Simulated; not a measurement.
# What r²SCAN and PBE0 cost for C3H5NSeSi

C3H5NSeSi (SMILES N#CC1C[Se][SiH2]1) has 11 atoms, and is taken here as neutral and with spin multiplicity 3, which need not be its ground state. A run at the PBE0/def2-SVPD level (185 basis functions) finished in 12 s, on 4 threads of an Arm Neoverse V1.

Neighbour distances include: Si–Se 2.30 Å, C–Se 2.02 Å, Si–C 1.93 Å, C–N 1.16 Å. Single point, run with an electronic-structure code. Settings: def2-SVPD (185 functions); unrestricted. PBE0 took 12 s on 4 threads of an Arm Neoverse V1. Result: energy −2861.86355 hartree.

Another geometry was used too. Neighbour distances include: Si–Se 2.29 Å, C–Se 2.00 Å, Si–C 1.93 Å, C–N 1.15 Å. Single point, run with an electronic-structure code. Settings: def2-SVP (131 functions); unrestricted; no search from other starts. r²SCAN-D4 took 4.8 s on 4 threads of an Arm Neoverse V1. Result: energy −2862.31652 hartree.

The PBE0/def2-SVPD run was launched with `dft run input.yaml --threads 4 --pin off --max-ram 7830MiB --events-out events.jsonl --progress --plain --runs-dir runs`.

Times are wall-clock times, each measured once on a shared host, where other jobs can slow it. The times of the program are those of a development build of December 2026. Unless noted, its times include a search for a lower state from other starts. Results belong to these settings; their convergence is not shown here.
